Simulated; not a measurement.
# Na2H2: results and run times by method

Na2H2 has 4 atoms, and is taken here as neutral and with spin multiplicity 5, which need not be its ground state. A run at the CCSD(T)/def2-TZVPP level (92 basis functions) finished in 5.0 s, on 4 threads of an Arm Neoverse V2, building on an earlier run. Every run below took under ten seconds.

No bond of normal length joins Na, Na, H and H, which come within 4.43 Å. Single points, run with an electronic-structure code. Settings: unrestricted; no search from other starts. Each one ran with 4 threads of an Arm Neoverse V2.

| Method | Basis | Energy (hartree) | Correlation energy (hartree) | Wall time | Notes |
| --- | --- | --- | --- | --- | --- |
| BLYP-D4 | def2-TZVP (76 functions) | −325.56079 | – | 0.55 s | started from an earlier run |
| PBE-D4 | def2-TZVP (76 functions) | −325.32818 | – | 0.55 s | started from an earlier run |
| r²SCAN-D4 | def2-TZVP (76 functions) | −325.49278 | – | 1.4 s | started from an earlier run |
| HF | STO-3G (20 functions) | −320.27014 | – | 0.05 s |  |
| HSE06-D4 | def2-TZVP (76 functions) | −325.34952 | – | 0.70 s | started from an earlier run |
| r²SCAN0-D4 | def2-TZVP (76 functions) | −325.48007 | – | 1.4 s | started from an earlier run |
| ωB97M-V | def2-TZVP (76 functions) | −325.50163 | – | 2.4 s | started from an earlier run |
| B2PLYP | def2-TZVP (76 functions) | −325.40881 | – | 0.70 s | 2 frozen orbitals; started from an earlier run |
| MP2 | def2-TZVP (76 functions) | −325.02918 | −0.32905 | 0.20 s | 2 frozen orbitals; started from an earlier run |
| RPA@PBE | def2-TZVP (76 functions) | −325.23604 | −0.54452 | 0.75 s | 2 frozen orbitals; started from an earlier run |
| CCSD(T) | def2-TZVPP (92 functions) | −325.04517 | −0.34502 | 5.0 s | 2 frozen orbitals; started from an earlier run |

No ratio to PBE-D4/def2-TZVP is drawn for the higher levels, because of different settings or a start from an earlier run.

The CCSD(T)/def2-TZVPP run was launched with `dft run in.yaml --threads 4 --pin off --events-out ev --progress --plain --max-ram 3916MiB`.

Times are wall-clock times, each measured once on a host shared with other jobs, which makes it rough. The program was a development build of December 2026, and later builds may differ in speed. Results belong to these settings; their convergence is not shown here.
